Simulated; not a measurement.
CH6AlIn: results and run times by method

CH6AlIn (SMILES [CH3][In+][AlH3-]) has 9 atoms, and is taken here as neutral and with spin multiplicity 1. A run at the CCSD(T)/def2-TZVP level (154 basis functions) took 11 s, on 2 threads of an Intel Xeon 6975P-C (Granite Rapids). Every run below took under a minute.

Neighbour distances: In–Al 2.91 Å, In–C 2.32 Å, Al–H 1.58 Å, C–H 1.09 to 1.10 Å. Single points, computed with an electronic-structure code. Each run used 2 threads of an Intel Xeon 6975P-C (Granite Rapids).

Method     Basis                    Energy (hartree)  HOMO–LUMO gap (eV)  Wall time  Notes
r²SCAN-D4  def2-SVP (88 functions)  −474.14946        3.31                0.81 s     no search from other starts; core potential
HF         STO-3G (47 functions)    −5962.72790       –                   0.28 s

No ratio is drawn from the two times, since the runs differ in settings.

Another geometry was used too. Neighbour distances: In–Al 2.83 Å, In–C 2.25 Å, Al–H 1.61 Å, C–H 1.11 Å. Single point, run with an electronic-structure code. Settings: def2-TZVP (154 functions); core potential. CCSD(T) (10 frozen orbitals) took 11 s on 2 threads of an Intel Xeon 6975P-C (Granite Rapids). Result: energy −473.08113 hartree, correlation energy −0.59503 hartree.

The CCSD(T)/def2-TZVP run was launched with:
    dft run input.yaml --threads 2 --pin off --max-ram 4350MiB --events-out events.jsonl --progress --plain --runs-dir runs

Times are wall-clock times, each measured once on a host shared with other jobs, which makes it rough. The times of the program are those of a development build of December 2026. Unless noted, its times include a search for a lower state from other starts. The results hold for the settings shown, and need not be converged.
